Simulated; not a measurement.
# What PBE and CCSD(T) cost for AlSi2N2H9

AlSi2N2H9 (SMILES N[Si](N)([AlH2])[SiH3]) has 14 atoms, and is taken here as neutral and with spin multiplicity 1. A run at the CCSD(T)/def2-TZVPP level (314 basis functions) finished in 19 min, on 4 threads of an Arm Neoverse V1.

Neighbour distances include: Si–Si 2.36 Å, Al–Si 2.48 Å, Si–N 1.72 to 1.73 Å, Si–H 1.49 Å. Single points, computed with an electronic-structure code. Each run used 4 threads of an Arm Neoverse V1.

| Method | Basis | Energy (hartree) | Correlation energy (hartree) | HOMO–LUMO gap (eV) | Dipole (D) | Wall time | Notes |
| --- | --- | --- | --- | --- | --- | --- | --- |
| PBE-D4 | def2-TZVPP (314 functions) | −935.86932 | – | 2.44 | 1.61 | 4.3 s | also forces |
| r²SCAN-D4 | def2-TZVPP (314 functions) | −936.29863 | – | 2.86 | 1.56 | 8.5 s | also forces |
| B3LYP-D4 | def2-TZVPP (314 functions) | −936.53487 | – | 3.90 | 1.48 | 9.5 s | also forces |
| PBE0-D4 | def2-TZVPP (314 functions) | −935.96055 | – | 4.25 | – | 6.5 s |  |
| ωB97X-V | def2-TZVPP (314 functions) | −936.27535 | – | 8.30 | – | 15 s |  |
| B2PLYP | def2-TZVPP (314 functions) | −935.98736 | – | – | – | 11 s | 17 frozen orbitals |
| MP2 | def2-QZVPP (594 functions) | −934.88290 | −0.81604 | – | – | 44 s | 17 frozen orbitals |
| CCSD(T) | def2-TZVPP (314 functions) | −934.89249 | −0.85675 | – | – | 19 min | 17 frozen orbitals |

At the same numerical settings on the same kind of machine, r²SCAN-D4/def2-TZVPP took about 2.0 times as long as PBE-D4/def2-TZVPP, and B3LYP-D4/def2-TZVPP about 2.2 times. No ratio to PBE-D4/def2-TZVPP is drawn for the other higher levels, since the runs differ in settings.

The CCSD(T)/def2-TZVPP run was launched with `dft run in.yaml --threads 4 --pin off --events-out ev --progress --plain --max-ram 10444MiB`.

Times are wall-clock times, each measured once on a shared host, where other jobs can slow it. The times of the program are those of a development build of December 2026. Unless noted, its times include a search for a lower state from other starts. Results belong to these settings; their convergence is not shown here.
